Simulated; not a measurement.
# How long does r²SCAN take for Zr5GaSn3?

The system is a crystal of composition Zr5GaSn3. A run at the r²SCAN level (18 atoms, 5×5×6 k mesh) needed 4.1 min, on 1 thread of an Arm Neoverse V1. Every run below took under five minutes.

Cell: 18 atoms, space group P6_3/mcm, edges of 8.693, 8.693 and 5.897 Å, angles of 90°, 90° and 120°, 21.44 Å³ per atom. Single points with forces and stress, computed with an electronic-structure code. Settings: no spin polarisation.
- PBE (plane waves to 420 eV with PAW; 3×3×4 mesh): 37 s on 1 thread of an Intel Xeon Platinum 8375C (Ice Lake); no gap, pressure 0.9 GPa, largest force 0.155 eV/Å
- r²SCAN (plane waves to 500 eV with PAW; 5×5×6 mesh; also populations, fields on a grid and field gradients): 4.1 min on 1 thread of an Arm Neoverse V1; no gap, pressure 0.0 GPa, largest force 0.029 eV/Å

No ratio is drawn from the two times, since the runs differ in hardware and settings.

Starting cell: 18 atoms, space group P6_3/mcm, edges of 8.660, 8.660 and 5.879 Å, angles of 90°, 90° and 120°, 21.21 Å³ per atom. Relaxation of cell and atoms, run with an electronic-structure code. Settings: plane waves to 500 eV with PAW (an earlier set); a 5×5×6 k mesh; no spin polarisation. r²SCAN took 2.0 min on 6 threads of an Intel Xeon Platinum 8488C (Sapphire Rapids). Result: relaxed volume 21.46 Å³/atom, no gap.

The r²SCAN (single point) run was launched with `dft run input.yaml --threads 1 --pin off --max-ram 3072MiB --backend cpu --events-out ev --progress --plain --runs-dir out`.

Times are wall-clock times, each measured once on a host shared with other jobs, which makes it rough. The program was a development build of December 2026, and later builds may differ in speed. The results hold for the settings shown, and need not be converged.
